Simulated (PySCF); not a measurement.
What PW91 and PBE0 cost for C4H11BO3

C4H11BO3 (SMILES CCOB(OC)OC) has 19 atoms, and is taken here as neutral and with spin multiplicity 1. A TDDFT calculation at the PBE0/def2-SVPD level (257 basis functions) finished in 78 s in PySCF, on 1 thread of an Arm Neoverse V1. Every run below took under five minutes.

Neighbour distances: C–O 1.41 to 1.42 Å, B–O 1.36 to 1.37 Å, C–C 1.52 Å, C–H 1.09 to 1.10 Å. TDDFT calculation with polarisability and fields on a grid, computed with PySCF 2.14.0 (with in-house routines). Settings: def2-SVPD (257 functions); density fitting. PBE0 (6 singlets and 2 triplets) took 78 s on 1 thread of an Arm Neoverse V1. Result: lowest singlet excitation 7.44 eV, HOMO–LUMO gap 8.58 eV.

Neighbour distances: C–O 1.41 to 1.42 Å, B–O 1.36 to 1.37 Å, C–C 1.52 Å, C–H 1.09 to 1.10 Å. NMR calculation, run with PySCF 2.14.0 (with in-house routines). Settings: 6-31G (94 functions); density fitting. PW91 took 27 s on 1 thread of an Intel Xeon Platinum 8259CL (Cascade Lake). Result: mean C shielding 150.2 ppm, mean H shielding 29.56 ppm, HOMO–LUMO gap 7.58 eV.

Each time is the wall time of a single run on a host shared with other jobs, which makes it rough. The results hold for the settings shown, and need not be converged.
